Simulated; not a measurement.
# How long does CCSD(T) take for C5H4N2O?

C5H4N2O (SMILES N#Cc1cocc1N) has 12 atoms, and is taken here as neutral and with spin multiplicity 1. A run at the CCSD(T)/def2-SVP level (132 basis functions) needed 16 s, on 4 threads of an Arm Neoverse V2. Every run below took under a minute.

Neighbour distances include: C–O 1.33 to 1.37 Å, C–N 1.17 to 1.38 Å, C–C 1.38 to 1.45 Å, N–H 1.01 Å. Single points, run with an electronic-structure code. Each one ran with 4 threads of an Arm Neoverse V2.
- MP2 (def2-TZVPP, 304 functions; 8 frozen orbitals): 5.4 s; energy −376.92822 hartree, correlation energy −1.40067 hartree
- CCSD(T) (def2-SVP, 132 functions; 8 frozen orbitals): 16 s; energy −376.31662 hartree, correlation energy −1.22038 hartree

No cost ratio is given, since the runs differ in settings.

Another geometry was used too. Neighbour distances include: C–O 1.33 to 1.36 Å, C–N 1.15 to 1.37 Å, C–C 1.37 to 1.44 Å, N–H 1.01 Å. Single point, computed with an electronic-structure code. Settings: def2-SVP (132 functions); no search from other starts. r²SCAN-D4 took 1.3 s on 4 threads of an Arm Neoverse V2. Result: energy −377.13465 hartree.

The CCSD(T)/def2-SVP run was launched with `dft run input.yaml --threads 4 --pin off --max-ram 7830MiB --events-out events.jsonl --progress --plain --runs-dir runs`.

Each time is the wall time of a single run on a shared host, where other jobs can slow it. The program was a development build of December 2026, and later builds may differ in speed. Unless noted, its times include a search for a lower state from other starts. Results belong to these settings; their convergence is not shown here.
